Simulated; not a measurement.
# In2P2: results and run times by method

In2P2 has 4 atoms, and is taken here as neutral and with spin multiplicity 1. A run at the CCSD(T)/def2-TZVPP level (184 basis functions) took 10 s, on 4 threads of an AMD EPYC 9R45 (Zen 5), building on an earlier run.

Neighbour distances: In–P 2.76 Å, P–P 2.07 Å. Single points, run with an electronic-structure code. Settings: no search from other starts. Each one ran with 4 threads of an AMD EPYC 9R45 (Zen 5).

| Method | Basis | Energy (hartree) | Correlation energy (hartree) | HOMO–LUMO gap (eV) | Wall time | Notes |
| --- | --- | --- | --- | --- | --- | --- |
| PBE-D4 | def2-TZVP (174 functions) | −1062.78899 | – | 1.19 | 0.80 s | core potential; started from an earlier run; also forces |
| revPBE-D4 | def2-TZVP (174 functions) | −1063.07565 | – | 1.19 | 0.65 s | core potential; started from an earlier run |
| r²SCAN-D4 | def2-TZVP (174 functions) | −1063.16562 | – | 1.37 | 1.2 s | core potential; started from an earlier run |
| HF | STO-3G (72 functions) | −12039.49550 | – | 8.94 | 0.35 s |  |
| LC-ωPBE | def2-TZVP (174 functions) | −1062.86635 | – | 7.06 | 0.90 s | core potential; started from an earlier run |
| PBE0-D4 | def2-TZVP (174 functions) | −1062.82545 | – | 2.80 | 0.95 s | core potential; started from an earlier run |
| MP2 | def2-TZVP (174 functions) | −1060.81828 | −0.84129 | – | 1.1 s | 18 frozen orbitals; core potential; started from an earlier run |
| RPA@PBE | def2-TZVP (174 functions) | −1061.13247 | −1.21553 | – | 1.6 s | 18 frozen orbitals; core potential; started from an earlier run |
| CCSD(T) | def2-TZVPP (184 functions) | −1060.85574 | −0.87871 | – | 10 s | 18 frozen orbitals; core potential; started from an earlier run |

No ratio to PBE-D4/def2-TZVP is drawn for the higher levels, since the runs differ in settings.

The CCSD(T)/def2-TZVPP run was launched with `dft run in.yaml --threads 4 --pin off --events-out ev --progress --plain --max-ram 4787MiB`.

Each time is the wall time of a single run on a host shared with other jobs, which makes it rough. The program was a development build of December 2026, and later builds may differ in speed. The results hold for the settings shown, and need not be converged.
